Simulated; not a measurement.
# Timings for CsRhBAs3: PBE and r²SCAN

The system is a crystal of composition CsRhBAs3. A run at the r²SCAN level (12 atoms, 10×10×4 k mesh) took 2.1 min, on 1 thread of an Intel Xeon 6975P-C (Granite Rapids).

Cell: 12 atoms, space group Cmcm, edges of 7.836, 7.836 and 10.502 Å, angles of 90°, 90° and 154.4°, 23.21 Å³ per atom. Single points with forces and stress, computed with an electronic-structure code. Settings: a 10×10×4 k mesh; no spin polarisation. Each run used 1 thread of an Intel Xeon 6975P-C (Granite Rapids).

| Method | Basis | Gap (eV) | Pressure (GPa) | Largest force (eV/Å) | Wall time | Notes |
| --- | --- | --- | --- | --- | --- | --- |
| PBE | PAW, 420 eV | none | 0.0 | 0.006 | 3.9 min | also bands on a path, DOS, populations and fields on a grid |
| r²SCAN | PAW, 500 eV | none | −1.4 | 0.154 | 2.1 min |  |

No ratio is drawn from the two times, since the runs differ in settings.

The r²SCAN run was launched with `dft run input.yaml --threads 1 --pin off --max-ram 2560MiB --backend cpu --events-out ev --progress --plain --runs-dir out`.

Each time is the wall time of a single run on a shared host, where other jobs can slow it. The program was a development build of December 2026, and later builds may differ in speed. Results belong to these settings; their convergence is not shown here.
